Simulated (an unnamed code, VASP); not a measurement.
The cost of calculations on Mo16

The system is an interface cell of composition Mo16. A relaxation of the atoms and part of the cell at the r²SCAN+rVV10 level (16 atoms, 16×10×4 k mesh) needed 15 min in the unnamed code, on 4 threads of an Arm Neoverse V1.

Starting cell: 16 atoms, edges of 2.722, 4.446 and 20.704 Å, angles of 90°. Relaxation of the atoms and part of the cell, run with the unnamed code. Further output: fields on a grid. Settings: plane waves to 500 eV with PAW (an earlier set); a 16×10×4 k mesh; no spin polarisation. r²SCAN+rVV10 took 15 min on 4 threads of an Arm Neoverse V1. Result: no gap.

Another structure of this composition: 16 atoms, edges of 2.695, 4.400 and 20.503 Å, angles of 90°. Single point with forces and stress, run with VASP 6.6.1. Settings: plane waves to 400 eV with PAW (Mo_sv); a 14×8×3 k mesh; no spin polarisation; LDA. Result: no gap, largest force 0.012 eV/Å.

The r²SCAN+rVV10 run was launched with:
    dft run input.yaml --threads 4 --pin off --max-ram 10240MiB --backend cpu --events-out ev --progress --plain --runs-dir out

Each time is the wall time of a single run on a host shared with other jobs, which makes it rough. The times of the unnamed code are those of a development build of December 2026. The results hold for the settings shown, and need not be converged.
